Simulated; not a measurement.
Timings for Si4H8F: HF and r²SCAN

Si4H8F (SMILES F[SiH]([SiH3])[SiH2][SiH2+]) has 13 atoms, and is taken here with a charge of +1 and with spin multiplicity 1. A run at the r²SCAN-D4/def2-SVP level (126 basis functions) needed 3.3 s, on 2 threads of an Arm Neoverse V2. Every run below took under ten seconds.

Neighbour distances: Si–Si 2.34 to 2.39 Å, Si–F 1.64 Å, Si–H 1.46 to 1.48 Å. Single points, computed with an electronic-structure code. Each run used 2 threads of an Arm Neoverse V2.

Method     Basis                     Energy (hartree)  HOMO–LUMO gap (eV)  Wall time  Notes
r²SCAN-D4  def2-SVP (126 functions)  −1261.74133       2.13                3.3 s      no search from other starts
HF         STO-3G (49 functions)     −1244.95481       –                   0.26 s

No cost ratio is given, since the runs differ in settings.

The r²SCAN-D4/def2-SVP run was launched with:
    dft run input.yaml --threads 2 --pin off --max-ram 4350MiB --events-out events.jsonl --progress --plain --runs-dir runs

Each time is the wall time of a single run on a shared host, where other jobs can slow it. The times of the program are those of a development build of December 2026. Unless noted, its times include a search for a lower state from other starts. Results belong to these settings; their convergence is not shown here.
